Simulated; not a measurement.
# Timings for Au2H2: PBE, CCSD(T) and more

Au2H2 has 4 atoms, and is taken here with a charge of −1 and with spin multiplicity 2. A run at the CCSD(T)/def2-TZVPD level (104 basis functions) took 56 s, on 4 threads of an Arm Neoverse V1, building on an earlier run. Every run below took under a minute.

Neighbour distances: Au–Au 2.78 Å, Au–H 1.62 Å. Single points, computed with an electronic-structure code. Settings: def2-TZVPD (104 functions); unrestricted; no search from other starts; core potential; started from an earlier run. Each one ran with 4 threads of an Arm Neoverse V1.

| Method | Energy (hartree) | Correlation energy (hartree) | Wall time | Notes |
| --- | --- | --- | --- | --- |
| PBE-D4 | −272.82703 | – | 1.6 s | also forces |
| revPBE-D4 | −272.92525 | – | 1.4 s |  |
| r²SCAN-D4 | −272.86106 | – | 2.9 s |  |
| PBE0-D4 | −272.72593 | – | 1.9 s |  |
| ωB97X-V | −272.65274 | – | 5.5 s |  |
| CCSD(T) | −271.65887 | −0.89053 | 56 s | no frozen orbitals |

No ratio to PBE-D4 is drawn for the higher levels, since the runs differ in settings.

The CCSD(T) run was launched with `dft run in.yaml --threads 4 --pin off --events-out ev --progress --plain --max-ram 3916MiB`.

Each time is the wall time of a single run on a shared host, where other jobs can slow it. The program was a development build of December 2026, and later builds may differ in speed. The results hold for the settings shown, and need not be converged.
